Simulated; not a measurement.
# The cost of calculations on CH9NSi2

CH9NSi2 (SMILES [SiH3]CN[SiH3]) has 13 atoms, and is taken here as neutral and with spin multiplicity 3, which need not be its ground state. A run at the revPBE0-D3(BJ)/cc-pVTZ level (254 basis functions) took 6.0 s, on 4 threads of an Intel Xeon Platinum 8488C (Sapphire Rapids). Every run below took under a minute.

Neighbour distances include: Si–N 1.72 Å, Si–C 1.89 Å, C–N 1.45 Å, Si–H 1.49 Å. Single points, run with an electronic-structure code. Settings: cc-pVTZ (254 functions); unrestricted. Each one ran with 4 threads of an Intel Xeon Platinum 8488C (Sapphire Rapids).

| Method | Energy (hartree) | Dipole (D) | Wall time | Notes |
| --- | --- | --- | --- | --- |
| wPBEh | −676.78890 | 1.97 | 11 s | also forces |
| revPBE0-D3(BJ) | −676.98335 | – | 6.0 s |  |

No ratio is drawn from the two times, since the runs differ in settings.

The revPBE0-D3(BJ) run was launched with `dft run in.yaml --threads 4 --pin off --events-out ev --progress --plain --max-ram 10444MiB`.

Each time is the wall time of a single run on a host shared with other jobs, which makes it rough. The program was a development build of December 2026, and later builds may differ in speed. Unless noted, its times include a search for a lower state from other starts. Results belong to these settings; their convergence is not shown here.
